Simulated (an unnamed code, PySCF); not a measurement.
# C3H4F2O2Si: results and run times by method

C3H4F2O2Si (SMILES C=C1O[SiH2]C(F)(F)O1) has 12 atoms, and is taken here as neutral and with spin multiplicity 1.

Neighbour distances include: Si–O 1.64 Å, Si–C 1.94 Å, C–F 1.36 Å, C–O 1.36 to 1.37 Å. Single points, computed with the unnamed code. Hardware for each run: 4 threads of an Arm Neoverse V1.

| Method | Basis | Energy (hartree) | Wall time | Notes |
| --- | --- | --- | --- | --- |
| r²SCAN-D4 | def2-SVP (136 functions) | −755.65419 | 2.0 s | no search from other starts |
| HF | STO-3G (48 functions) | −743.92303 | 0.20 s |  |

No ratio is drawn from the two times, since the runs differ in settings.

Neighbour distances include: Si–O 1.64 Å, Si–C 1.94 Å, C–F 1.36 Å, C–O 1.36 to 1.37 Å. NMR calculation with field gradients, computed with PySCF 2.14.0 (with in-house routines). Settings: pcSseg-1 (163 functions); density fitting; PBE0. Result: mean C shielding 60.8 ppm, mean H shielding 27.21 ppm, HOMO–LUMO gap 6.23 eV.

The r²SCAN-D4/def2-SVP run was launched with `dft run input.yaml --threads 4 --pin off --max-ram 7830MiB --events-out events.jsonl --progress --plain --runs-dir runs`.

Each time is the wall time of a single run on a host shared with other jobs, which makes it rough. The unnamed code was a development build of December 2026, and later builds may differ in speed. Unless noted, its times include a search for a lower state from other starts. The results hold for the settings shown, and need not be converged.
